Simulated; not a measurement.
C4H6Na: results and run times by method

C4H6Na has 11 atoms, and is taken here with a charge of +1 and with spin multiplicity 1. A run at the r²SCAN-D4/def2-SVP level (101 basis functions) needed 5.7 s, on 2 threads of an Intel Xeon at 2.5 GHz (Skylake/Cascade Lake). Every run below took under ten seconds.

Neighbour distances: C–C 1.29 to 1.49 Å, C–H 1.08 to 1.10 Å. No bond of normal length joins C4H6 and Na, which come within 2.83 Å. Single points, computed with an electronic-structure code. Hardware for each run: 2 threads of an Intel Xeon at 2.5 GHz (Skylake/Cascade Lake).

Method     Basis                     Energy (hartree)  Wall time  Notes
r²SCAN-D4  def2-SVP (101 functions)  −317.77628        5.7 s      no search from other starts
HF         STO-3G (35 functions)     −312.80264        0.79 s

No cost ratio is given, since the runs differ in settings.

The r²SCAN-D4/def2-SVP run was launched with:
    dft run input.yaml --threads 2 --pin off --max-ram 4350MiB --events-out events.jsonl --progress --plain --runs-dir runs

Each time is the wall time of a single run on a shared host, where other jobs can slow it. The times of the program are those of a development build of December 2026. Unless noted, its times include a search for a lower state from other starts. The results hold for the settings shown, and need not be converged.
